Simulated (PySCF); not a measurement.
# What ωB97X and PBE0 cost for C4H14PSi

C4H14PSi (SMILES CC(C)(C)[SiH2][PH3+]) has 20 atoms, and is taken here with a charge of +1 and with spin multiplicity 1. An NMR calculation at the PBE0/pcSseg-1 level (186 basis functions) took 70 s in PySCF, on 1 thread of an Intel Xeon at 2.5 GHz. Every run below took under five minutes.

Neighbour distances include: Si–P 2.37 Å, Si–C 1.92 Å, C–C 1.53 Å, P–H 1.38 Å. NMR calculations, run with PySCF 2.14.0 (with in-house routines). Settings: density fitting.

| Method | Basis | Mean C shielding (ppm) | Mean H shielding (ppm) | HOMO–LUMO gap (eV) | Wall time | Hardware |
| --- | --- | --- | --- | --- | --- | --- |
| PBE0 | pcSseg-1 (186 functions) | 157.3 | 29.09 | 7.19 | 70 s | 1 thread, Intel Xeon at 2.5 GHz |
| ωB97X | pcSseg-0 (90 functions) | 169.5 | 30.87 | 11.75 | 11 s | 1 thread, Arm Neoverse V1 |

No cost ratio is given, since the runs differ in hardware and settings.

Each time is the wall time of a single run on a host shared with other jobs, which makes it rough. Results belong to these settings; their convergence is not shown here.
